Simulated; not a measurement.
# Timings for ZrICl3: r²SCAN, PBE0 and more

ZrICl3 (SMILES [Cl][Zr]([Cl])([Cl])[I]) has 5 atoms, and is taken here as neutral and with spin multiplicity 3, which need not be its ground state. A run at the PBE0/def2-TZVPD level (237 basis functions) finished in 3.7 min, on 2 threads of an Intel Xeon 6975P-C (Granite Rapids). Every run below took under five minutes.

Neighbour distances: Zr–I 2.83 Å, Zr–Cl 2.32 to 2.34 Å. Single points, run with an electronic-structure code. Settings: unrestricted. Each run used 2 threads of an Intel Xeon 6975P-C (Granite Rapids).

| Method | Basis | Energy (hartree) | Wall time | Notes |
| --- | --- | --- | --- | --- |
| r²SCAN-D4 | def2-SVP (111 functions) | −1725.14884 | 6.6 s | no search from other starts; core potential |
| HF | STO-3G (81 functions) | −11717.97392 | 11 s |  |

No cost ratio is given, since the runs differ in settings.

Another geometry was used too. Neighbour distances: Zr–I 2.69 Å, Zr–Cl 2.32 Å. Single point, computed with an electronic-structure code. Settings: def2-TZVPD (237 functions); unrestricted; core potential. PBE0 took 3.7 min on 2 threads of an Intel Xeon 6975P-C (Granite Rapids). Result: energy −1725.11885 hartree.

The PBE0/def2-TZVPD run was launched with `dft run input.yaml --threads 2 --pin off --max-ram 5220MiB --events-out events.jsonl --progress --plain --runs-dir runs`.

Times are wall-clock times, each measured once on a shared host, where other jobs can slow it. The program was a development build of December 2026, and later builds may differ in speed. Unless noted, its times include a search for a lower state from other starts. Results belong to these settings; their convergence is not shown here.
